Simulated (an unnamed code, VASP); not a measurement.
CuZn at 4 levels of theory: results, times and hardware

The system is a crystal of composition CuZn. A relaxation of cell and atoms at the PBE0 level (2 atoms, 5×5×5 k mesh) needed 58 s in the unnamed code, on 2 threads of an AMD EPYC 7R43 (Zen 3).

Starting cell: 2 atoms, space group Pm-3m, edges of 2.945 Å, angles of 90°, 12.77 Å³ per atom. Relaxations of cell and atoms, run with the unnamed code. Settings: no spin polarisation.

Method  Basis        k mesh  Relaxed volume (Å³/atom)  Gap (eV)  Wall time  Hardware
LDA     PAW, 420 eV  9×9×9   11.84                     none      3.7 s      2 threads, Arm Neoverse V1
PBE     PAW, 420 eV  9×9×9   13.04                     none      3.0 s      2 threads, Arm Neoverse V1
r²SCAN  PAW, 500 eV  9×9×9   12.46                     none      9.0 s      2 threads, Arm Neoverse V1
PBE0    PAW, 420 eV  5×5×5   13.08                     none      58 s       2 threads, AMD EPYC 7R43 (Zen 3)

No ratio to PBE is drawn for r²SCAN or PBE0, since the runs differ in hardware or settings.

The starting cell is the same as at the start above. Relaxations of cell and atoms, computed with VASP 6.6.1. Settings: plane waves to 600 eV with PAW (Cu, Zn); no spin polarisation. Each run used 1 MPI rank on an Intel Xeon Platinum 8488C (Sapphire Rapids).

Method  k mesh    Relaxed volume (Å³/atom)  Gap (eV)  Notes
PBE     14×14×14  13.07                     none
r²SCAN  14×14×14  12.48                     none
PBE0    5×5×5     13.09                     none      PRECFOCK = Fast

The cell relaxes to 12.48 Å³ per atom with r²SCAN, against 13.07 with PBE.

The PBE0 (unnamed code) run was launched with:
    dft run input.yaml --threads 2 --pin off --max-ram 5632MiB --backend cpu --events-out ev --progress --plain --runs-dir out

Each time is the wall time of a single run on a host shared with other jobs, which makes it rough. The unnamed code was a development build of December 2026, and later builds may differ in speed. Results belong to these settings; their convergence is not shown here.
